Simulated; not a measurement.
What PBE and RPA@PBE cost for Ag5Sn

Ag5Sn has 6 atoms, and is taken here with a charge of −1 and with spin multiplicity 1. A run at the RPA@PBE/def2-TZVPD level (256 basis functions) took 25 s, on 4 threads of an Arm Neoverse V2, building on an earlier run. Every run below took under a minute.

Neighbour distances: Ag–Sn 2.71 to 3.52 Å, Ag–Ag 2.70 to 3.52 Å. Single points, computed with an electronic-structure code. Settings: no search from other starts. Each run used 4 threads of an Arm Neoverse V2.

Method     Basis                       Energy (hartree)  Correlation energy (hartree)  HOMO–LUMO gap (eV)  Wall time  Notes
BLYP-D4    def2-TZVPD (256 functions)  −949.33944        –                             0.97                7.0 s      core potential; started from an earlier run
PBE-D4     def2-TZVPD (256 functions)  −949.60457        –                             1.00                7.5 s      core potential; started from an earlier run; also forces
r²SCAN-D4  def2-TZVPD (256 functions)  −949.84446        –                             1.15                14 s       core potential; started from an earlier run
HF         STO-3G (162 functions)      −31696.05073      –                             6.41                19 s
PBE0-D4    def2-TZVPD (256 functions)  −949.48425        –                             2.08                12 s       core potential; started from an earlier run
ωB97X-V    def2-TZVPD (256 functions)  −949.27975        –                             5.09                31 s       core potential; started from an earlier run
PBE-QIDH   def2-TZVPD (256 functions)  −948.63243        –                             –                   24 s       4 frozen orbitals; core potential; started from an earlier run
MP2        def2-TZVPD (256 functions)  −946.89709        −2.85294                      –                   15 s       4 frozen orbitals; core potential; started from an earlier run
RPA@PBE    def2-TZVPD (256 functions)  −947.57032        −3.66545                      –                   25 s       4 frozen orbitals; core potential; started from an earlier run

No ratio to PBE-D4/def2-TZVPD is drawn for the higher levels, since the runs differ in settings. The highest filled level lies above zero in at least one run, where the extra charge is then held only by the finite basis.

The RPA@PBE/def2-TZVPD run was launched with:
    dft run in.yaml --threads 4 --pin off --events-out ev --progress --plain --max-ram 4787MiB

Times are wall-clock times, each measured once on a host shared with other jobs, which makes it rough. The times of the program are those of a development build of December 2026. The results hold for the settings shown, and need not be converged.
